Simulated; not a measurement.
# How long does PBE0 take for C35H23N7?

C35H23N7 (SMILES c1ccc(-c2ccc(-c3ccc(-c4ccc(-c5ccc(-c6ccc(-c7cccnc7)nc6)nc5)nc4)nc3)nc2)nc1) has 65 atoms, and is taken here as neutral and with spin multiplicity 1. A run at the PBE0-D4/def2-SVP level (703 basis functions) took 12 s, on one NVIDIA H100 GPU and 2 threads of an AMD EPYC 7R13 (Zen 3), building on an earlier run.

Neighbour distances: C–N 1.33 to 1.35 Å, C–C 1.39 to 1.48 Å, C–H 1.10 to 1.11 Å. Single points, computed with an electronic-structure code. Settings: def2-SVP (703 functions); no search from other starts; density fitting; started from an earlier run. Each one ran with one NVIDIA H100 GPU and 2 threads of an AMD EPYC 7R13 (Zen 3).

| Method | Energy (hartree) | HOMO–LUMO gap (eV) | Dipole (D) | Wall time | Notes |
| --- | --- | --- | --- | --- | --- |
| PBE-D4 | −1727.62161 | 2.24 | – | 8.5 s |  |
| r²SCAN-D4 | −1728.66735 | 2.42 | 8.62 | 13 s | also forces |
| PBE0-D4 | −1727.70888 | 3.66 | 8.89 | 12 s | also forces |

No ratio to PBE-D4 is drawn for r²SCAN-D4 or PBE0-D4, since the runs differ in settings.

The PBE0-D4 run was launched with `dft run in.yaml --threads 2 --pin off --events-out ev --progress --plain --max-ram 32768MiB --backend cuda --devices 0, --max-vram 18GiB`.

Each time is the wall time of a single run on a host shared with other jobs, which makes it rough. Other jobs may have used the GPU too. The program was a development build of December 2026, and later builds may differ in speed. Results belong to these settings; their convergence is not shown here.
